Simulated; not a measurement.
# Al4AsN3 at 3 levels of theory: results, times and hardware

The system is a crystal of composition Al4AsN3. A run at the HSE06 level (8 atoms, 4×4×4 k mesh) needed 1.7 min, on 4 threads of an Arm Neoverse V2.

Cell: 8 atoms, space group Cm, edges of 5.736, 5.736 and 5.760 Å, angles of 100.2°, 100.2° and 33.6°, 12.87 Å³ per atom. Single points with forces, stress and bands on a path, run with an electronic-structure code. Settings: no spin polarisation. Each run used 4 threads of an Arm Neoverse V2.

| Method | Basis | k mesh | Gap (eV) | Pressure (GPa) | Largest force (eV/Å) | Wall time | Notes |
| --- | --- | --- | --- | --- | --- | --- | --- |
| PBE | PAW, 420 eV | 8×8×4 | none | 3.4 | 0.349 | 9.6 s | also fields on a grid |
| r²SCAN | PAW, 500 eV | 8×8×4 | 0.02 | 0.0 | 0.002 | 14 s |  |
| HSE06 | PAW, 420 eV | 4×4×4 | 0.21 | −0.2 | 0.069 | 1.7 min | also fields on a grid |

No ratio to PBE is drawn for r²SCAN or HSE06, since the runs differ in settings.

Starting cell: 8 atoms, space group Cm, edges of 5.777, 5.777 and 5.836 Å, angles of 99.8°, 99.8° and 33.2°, 13.13 Å³ per atom. Relaxation of cell and atoms, run with an electronic-structure code. Settings: plane waves to 500 eV with PAW; an 8×8×4 k mesh; no spin polarisation. r²SCAN took 61 s on 4 threads of an Arm Neoverse V2. Result: relaxed volume 12.87 Å³/atom, gap 0.02 eV.

The HSE06 run was launched with `dft run input.yaml --threads 4 --pin off --max-ram 6451MiB --backend cpu --events-out ev --progress --plain --runs-dir out`.

Times are wall-clock times, each measured once on a shared host, where other jobs can slow it. The times of the program are those of a development build of December 2026. Gaps are read on the k mesh, which can miss the band edges. Results belong to these settings; their convergence is not shown here.
